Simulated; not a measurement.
# The cost of calculations on C2H6AlB

C2H6AlB has 10 atoms, and is taken here as neutral and with spin multiplicity 1. A run at the CCSD(T)/def2-TZVPP level (219 basis functions) took 2.1 min, on 2 threads of an Intel Xeon Platinum 8259CL (Cascade Lake).

Neighbour distances: Al–C 1.80 to 1.97 Å, B–C 1.52 Å, C–H 1.09 Å, B–H 1.20 Å. Single points, run with an electronic-structure code. Settings: def2-TZVPP (219 functions). Each run used 2 threads of an Intel Xeon Platinum 8259CL (Cascade Lake).

| Method | Energy (hartree) | Correlation energy (hartree) | HOMO–LUMO gap (eV) | Wall time | Notes |
| --- | --- | --- | --- | --- | --- |
| PBE-D4 | −346.76953 | – | – | 4.8 s |  |
| r²SCAN-D4 | −346.96197 | – | – | 8.0 s |  |
| B3LYP-D4 | −347.10384 | – | – | 7.0 s |  |
| PBE0-D4 | −346.80713 | – | 3.72 | 8.1 s |  |
| ωB97M-V | −346.97417 | – | – | 19 s |  |
| CCSD(T) | −346.36924 | −0.59438 | – | 2.1 min | 8 frozen orbitals |

On like hardware and at like settings, r²SCAN-D4 took about 1.7 times as long as PBE-D4, ωB97M-V about 4.0 times and CCSD(T) about 26 times.

The CCSD(T) run was launched with `dft run in.yaml --threads 2 --pin off --events-out ev --progress --plain --max-ram 4352MiB`.

Each time is the wall time of a single run on a shared host, where other jobs can slow it. The program was a development build of December 2026, and later builds may differ in speed. Unless noted, its times include a search for a lower state from other starts. The results hold for the settings shown, and need not be converged.
